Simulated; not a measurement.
# What PBE and B3LYP cost for C24H14

C24H14 (SMILES c1ccc2c(c1)cc1ccc3cccc4c5ccccc5c2c1c34) has 38 atoms, and is taken here as neutral and with spin multiplicity 1. A run at the B3LYP/def2-TZVP level (828 basis functions) took 65 s, on 8 threads of an Arm Neoverse V1. Every run below took under five minutes.

Neighbour distances: C–C 1.36 to 1.47 Å, C–H 1.09 Å. Single points, computed with an electronic-structure code. Settings: def2-TZVP (828 functions). Each run used 8 threads of an Arm Neoverse V1.

| Method | Energy (hartree) | Wall time |
| --- | --- | --- |
| PBE | −922.18402 | 27 s |
| HF | −917.34104 | 77 s |
| B3LYP | −923.36175 | 65 s |
| PBE0 | −922.26310 | 93 s |
| ωB97X-V | −923.10288 | 2.4 min |

At the same numerical settings on the same kind of machine, B3LYP took about 2.4 times as long as PBE. No ratio to PBE is drawn for PBE0 or ωB97X-V, because of possibly different loads on the hosts.

The B3LYP run was launched with `dft run input.yaml --threads 8 --pin off --max-ram 20480MiB --backend cpu --events-out ev --progress --plain --runs-dir out`.

Times are wall-clock times, each measured once on a host shared with other jobs, which makes it rough. The program was a development build of December 2026, and later builds may differ in speed. Unless noted, its times include a search for a lower state from other starts. The results hold for the settings shown, and need not be converged.
